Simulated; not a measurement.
# The cost of calculations on C5H7NO

C5H7NO (SMILES Cc1cc(N)co1) has 14 atoms, and is taken here as neutral and with spin multiplicity 1. A run at the CCSD(T)/def2-SVP level (133 basis functions) took 20 s, on 4 threads of an Arm Neoverse V1. Every run below took under a minute.

Neighbour distances include: C–O 1.35 to 1.37 Å, C–N 1.39 Å, C–C 1.37 to 1.48 Å, N–H 1.02 Å. Single points, computed with an electronic-structure code. Hardware for each run: 4 threads of an Arm Neoverse V1.

| Method | Basis | Energy (hartree) | Correlation energy (hartree) | Wall time | Notes |
| --- | --- | --- | --- | --- | --- |
| MP2 | def2-TZVPP (315 functions) | −324.07069 | −1.25033 | 7.2 s | 7 frozen orbitals |
| CCSD(T) | def2-SVP (133 functions) | −323.55523 | −1.10094 | 20 s | 7 frozen orbitals |

No ratio is drawn from the two times, since the runs differ in settings.

Another geometry was used too. Neighbour distances include: C–O 1.35 to 1.36 Å, C–N 1.39 Å, C–C 1.36 to 1.49 Å, N–H 1.01 Å. Single point, computed with an electronic-structure code. Settings: def2-SVP (133 functions); no search from other starts. r²SCAN-D4 took 1.6 s on 4 threads of an Arm Neoverse V1. Result: energy −324.27655 hartree.

The CCSD(T)/def2-SVP run was launched with `dft run input.yaml --threads 4 --pin off --max-ram 7830MiB --events-out events.jsonl --progress --plain --runs-dir runs`.

Times are wall-clock times, each measured once on a host shared with other jobs, which makes it rough. The times of the program are those of a development build of December 2026. Unless noted, its times include a search for a lower state from other starts. The results hold for the settings shown, and need not be converged.
